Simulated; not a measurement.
# What HF and r²SCAN cost for SnGeSiH6

SnGeSiH6 (SMILES [SiH3][Ge][SnH3]) has 9 atoms, and is taken here as neutral and with spin multiplicity 1. A run at the r²SCAN-D4/def2-SVP level (106 basis functions) needed 2.4 s, on 2 threads of an AMD EPYC 7R43 (Zen 3). Every run below took under ten seconds.

Neighbour distances: Sn–Ge 2.67 Å, Ge–Si 2.42 Å, Sn–H 1.70 Å, Si–H 1.47 Å. Single points, computed with an electronic-structure code. Each one ran with 2 threads of an AMD EPYC 7R43 (Zen 3).
- r²SCAN-D4 (def2-SVP, 106 functions; no search from other starts; core potential): 2.4 s; energy −2584.02479 hartree, HOMO–LUMO gap 1.56 eV
- HF (STO-3G, 60 functions): 0.83 s; energy −8304.11065 hartree

No cost ratio is given, since the runs differ in settings.

The r²SCAN-D4/def2-SVP run was launched with `dft run input.yaml --threads 2 --pin off --max-ram 4350MiB --events-out events.jsonl --progress --plain --runs-dir runs`.

Times are wall-clock times, each measured once on a shared host, where other jobs can slow it. The times of the program are those of a development build of December 2026. Unless noted, its times include a search for a lower state from other starts. Results belong to these settings; their convergence is not shown here.
